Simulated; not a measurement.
# How long does CCSD(T) take for C2H3NS?

C2H3NS has 7 atoms, and is taken here as neutral and with spin multiplicity 1. A run at the CCSD(T)/def2-TZVPP level (177 basis functions) took 35 s, on 2 threads of an Arm Neoverse V2. Every run below took under a minute.

Neighbour distances include: C–S 1.76 Å, C–N 1.21 Å, C–C 1.31 Å, S–H 1.35 Å. Single points, computed with an electronic-structure code. Settings: def2-TZVPP (177 functions). Each one ran with 2 threads of an Arm Neoverse V2.

| Method | Energy (hartree) | Correlation energy (hartree) | HOMO–LUMO gap (eV) | Wall time | Notes |
| --- | --- | --- | --- | --- | --- |
| PBE-D4 | −530.64341 | – | – | 1.6 s |  |
| r²SCAN-D4 | −530.86680 | – | – | 3.3 s |  |
| B3LYP-D4 | −530.99883 | – | – | 2.2 s |  |
| PBE0-D4 | −530.67589 | – | 6.21 | 2.2 s |  |
| ωB97M-V | −530.89645 | – | – | 6.5 s |  |
| CCSD(T) | −530.21513 | −0.74652 | – | 35 s | 8 frozen orbitals |

With matching settings and hardware, r²SCAN-D4 took about 2.1 times as long as PBE-D4, ωB97M-V about 4.2 times and CCSD(T) about 22 times.

The CCSD(T) run was launched with `dft run in.yaml --threads 2 --pin off --events-out ev --progress --plain --max-ram 4352MiB`.

Times are wall-clock times, each measured once on a host shared with other jobs, which makes it rough. The times of the program are those of a development build of December 2026. Unless noted, its times include a search for a lower state from other starts. Results belong to these settings; their convergence is not shown here.
